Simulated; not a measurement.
# C4H7BCl2O: results and run times by method

C4H7BCl2O (SMILES CC1(B(Cl)Cl)CCO1) has 15 atoms, and is taken here as neutral and with spin multiplicity 1. A run at the r²SCAN-D4/def2-SVP level (155 basis functions) needed 2.6 s, on 4 threads of an Arm Neoverse V1. Every run below took under ten seconds.

Neighbour distances include: B–Cl 1.70 to 1.72 Å, C–O 1.43 to 1.45 Å, C–C 1.53 to 1.55 Å, B–C 1.61 Å. Single points, computed with an electronic-structure code. Each run used 4 threads of an Arm Neoverse V1.
- r²SCAN-D4 (def2-SVP, 155 functions; no search from other starts): 2.6 s; energy −1176.48109 hartree
- HF (STO-3G, 55 functions): 0.26 s; energy −1161.16086 hartree

No ratio is drawn from the two times, since the runs differ in settings.

The r²SCAN-D4/def2-SVP run was launched with `dft run input.yaml --threads 4 --pin off --max-ram 7830MiB --events-out events.jsonl --progress --plain --runs-dir runs`.

Times are wall-clock times, each measured once on a host shared with other jobs, which makes it rough. The times of the program are those of a development build of December 2026. Unless noted, its times include a search for a lower state from other starts. The results hold for the settings shown, and need not be converged.
